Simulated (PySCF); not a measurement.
# C7H13Al: results and run times by method

C7H13Al (SMILES C#[C][AlH][C](C)(C)CC) has 21 atoms, and is taken here as neutral and with spin multiplicity 1. An NMR calculation at the PBE0/pcSseg-1 level (208 basis functions) finished in 34 s in PySCF, on 1 thread of an Arm Neoverse V1. Every run below took under five minutes.

Neighbour distances: Al–C 1.92 to 1.98 Å, C–C 1.22 to 1.54 Å, Al–H 1.59 Å, C–H 1.08 to 1.11 Å. TDDFT calculation with polarisability, run with PySCF 2.14.0 (with in-house routines). Settings: def2-SVPD (268 functions); density fitting; continuum solvent, acetone. CAM-B3LYP (6 singlets) took 65 s on 1 thread of an Arm Neoverse V1. Result: lowest singlet excitation 4.69 eV, HOMO–LUMO gap 7.96 eV.

The geometry is the same as above. NMR calculation, run with PySCF 2.14.0 (with in-house routines). Settings: pcSseg-1 (208 functions); density fitting; continuum solvent, water. PBE0 took 34 s on 1 thread of an Arm Neoverse V1. Result: mean C shielding 135.9 ppm, mean H shielding 29.75 ppm, HOMO–LUMO gap 5.68 eV.

Times are wall-clock times, each measured once on a host shared with other jobs, which makes it rough. The results hold for the settings shown, and need not be converged.
